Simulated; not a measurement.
# How long does CCSD(T) take for CH3B2?

CH3B2 (SMILES B=C[BH+]) has 6 atoms, and is taken here with a charge of +1 and with spin multiplicity 1. A run at the CCSD(T)/def2-TZVPP level (135 basis functions) took 11 s, on 1 thread of an Intel Xeon at 2.5 GHz (Skylake/Cascade Lake). Every run below took under a minute.

Neighbour distances: B–C 1.42 Å, C–H 1.10 Å, B–H 1.17 Å. Single points, run with an electronic-structure code. Hardware for each run: 1 thread of an Intel Xeon at 2.5 GHz (Skylake/Cascade Lake).
- PBE0 (def2-TZVPD, 138 functions; also forces): 5.1 s; energy −89.12752 hartree, HOMO–LUMO gap 6.04 eV
- CCSD(T) (def2-TZVPP, 135 functions; 3 frozen orbitals): 11 s; energy −89.02463 hartree, correlation energy −0.34887 hartree

No ratio is drawn from the two times, since the runs differ in settings.

Another geometry was used too. Neighbour distances: B–C 1.42 Å, C–H 1.10 Å, B–H 1.15 Å. Single point, run with an electronic-structure code. Settings: def2-SVP (57 functions); no search from other starts. r²SCAN-D4 took 1.8 s on 1 thread of an Intel Xeon at 2.5 GHz (Skylake/Cascade Lake). Result: energy −89.08869 hartree, HOMO–LUMO gap 4.71 eV.

The CCSD(T)/def2-TZVPP run was launched with `dft run input.yaml --threads 1 --pin off --max-ram 2610MiB --events-out events.jsonl --progress --plain --runs-dir runs`.

Each time is the wall time of a single run on a host shared with other jobs, which makes it rough. The times of the program are those of a development build of December 2026. Unless noted, its times include a search for a lower state from other starts. The results hold for the settings shown, and need not be converged.
